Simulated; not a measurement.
# The cost of calculations on P3N5

The system is a crystal of composition P3N5. A run at the HSE06 level (8 atoms, 6×6×6 k mesh) took 4.0 min, on one NVIDIA H100 GPU and 2 threads of an AMD EPYC 7R13 (Zen 3).

Cell: 8 atoms, space group Imm2, edges of 6.960 Å, angles of 158.3°, 43.4° and 142.9°, 9.37 Å³ per atom. Single points with forces and stress, computed with an electronic-structure code. Settings: no spin polarisation.
- PBE (plane waves to 420 eV with PAW; 12×12×12 mesh; also bands on a path): 23 s on 2 threads of an AMD EPYC 7R13 (Zen 3); gap 2.72 eV, pressure 6.9 GPa, largest force 0.525 eV/Å
- r²SCAN (plane waves to 500 eV with PAW; 10×10×10 mesh): 41 s on 2 threads of an Arm Neoverse V1; gap 3.25 eV, pressure 0.0 GPa, largest force 0.004 eV/Å
- HSE06 (plane waves to 420 eV with PAW; 6×6×6 mesh; also bands on a path and fields on a grid): 4.0 min on one NVIDIA H100 GPU and 2 threads of an AMD EPYC 7R13 (Zen 3); gap 4.18 eV, pressure −2.5 GPa, largest force 0.160 eV/Å
- PBE0 (plane waves to 420 eV with PAW; 6×6×6 mesh; also bands on a path): 4.4 min on one NVIDIA H100 GPU and 2 threads of an AMD EPYC 7R13 (Zen 3); gap 4.94 eV, pressure −2.7 GPa, largest force 0.167 eV/Å

No ratio to PBE is drawn for r²SCAN, HSE06 or PBE0, since the runs differ in hardware and settings.

Starting cell: 8 atoms, space group Imm2, edges of 7.043 Å, angles of 158.5°, 43.5° and 142.7°, 9.69 Å³ per atom. Relaxation of cell and atoms, run with an electronic-structure code. Settings: plane waves to 500 eV with PAW; a 10×10×10 k mesh; no spin polarisation. r²SCAN took 2.0 min on 2 threads of an AMD EPYC 7R13 (Zen 3). Result: relaxed volume 9.37 Å³/atom, gap 3.25 eV.

The r²SCAN (relaxation) run was launched with `dft run input.yaml --threads 2 --pin off --max-ram 20275MiB --backend cpu --events-out ev --progress --plain --runs-dir out`.

Each time is the wall time of a single run on a shared host, where other jobs can slow it. Other jobs may have used the GPU too. The program was a development build of December 2026, and later builds may differ in speed. Gaps are read on the k mesh, which can miss the band edges. The results hold for the settings shown, and need not be converged.
